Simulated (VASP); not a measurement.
# ZnGe3C: results and run times by method

The system is a crystal of composition ZnGe3C. A run at the r²SCAN level (10 atoms, 7×7×7 k mesh) finished in 34 min in VASP, with 1 MPI rank on an AMD EPYC (Zen 5).

Cell: 10 atoms, space group R-3c, edges of 5.450, 5.450 and 6.657 Å, angles of 65.8°, 114.2° and 120°, 15.09 Å³ per atom. Single points with forces and stress, computed with VASP 6.6.1. Settings: no spin polarisation.
- LDA (plane waves to 600 eV with PAW (C, Ge_d, Zn); 4×4×4 mesh): 2.8 min with 1 MPI rank on an Intel Xeon Platinum 8559C (Emerald Rapids); no gap, pressure 59.8 GPa, largest force 17.989 eV/Å
- r²SCAN (plane waves to 660 eV with PAW (C, Ge_d, Zn); 7×7×7 mesh): 34 min with 1 MPI rank on an AMD EPYC (Zen 5); no gap, pressure 65.8 GPa, largest force 18.533 eV/Å

No ratio is drawn from the two times, since the runs differ in hardware and settings. The forces show that the atoms are well away from equilibrium. The time of r²SCAN includes a first step with PBE, which took 13 min.

Each step of the r²SCAN run was launched with `mpirun -np 1 vasp_std > vasp.out`.

Each time is the wall time of a single run on a host shared with other jobs, which makes it rough. The results hold for the settings shown, and need not be converged.
